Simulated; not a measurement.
Timings for P2Se3: PBE, RPA@PBE and more

P2Se3 has 5 atoms, and is taken here with a charge of −1 and with spin multiplicity 2. A run at the RPA@PBE/def2-TZVPD level (257 basis functions) took 15 s, on 4 threads of an Arm Neoverse V2, building on an earlier run. Every run below took under a minute.

Neighbour distances: Se–Se 2.30 Å, P–Se 2.18 to 2.30 Å, P–P 2.12 Å. Single points, run with an electronic-structure code. Settings: def2-TZVPD (257 functions); unrestricted; no search from other starts; started from an earlier run. Hardware for each run: 4 threads of an Arm Neoverse V2.

Method     Energy (hartree)  Correlation energy (hartree)  Wall time  Notes
PBE-D4     −7886.17739       –                             8.5 s      also forces
r²SCAN-D4  −7887.46250       –                             20 s
BHLYP-D4   −7887.49197       –                             24 s
LC-ωPBE    −7886.28811       –                             28 s
PBE0-D4    −7886.43861       –                             18 s
MP2        −7882.20194       −1.06276                      21 s       37 frozen orbitals
RPA@PBE    −7882.71778       −1.68298                      15 s       37 frozen orbitals

No ratio to PBE-D4 is drawn for the higher levels, since the runs differ in settings. ⟨S²⟩ of the unrestricted determinant reaches 1.35, against 0.75 for a pure spin state.

The RPA@PBE run was launched with:
    dft run in.yaml --threads 4 --pin off --events-out ev --progress --plain --max-ram 4787MiB

Times are wall-clock times, each measured once on a host shared with other jobs, which makes it rough. The times of the program are those of a development build of December 2026. The results hold for the settings shown, and need not be converged.
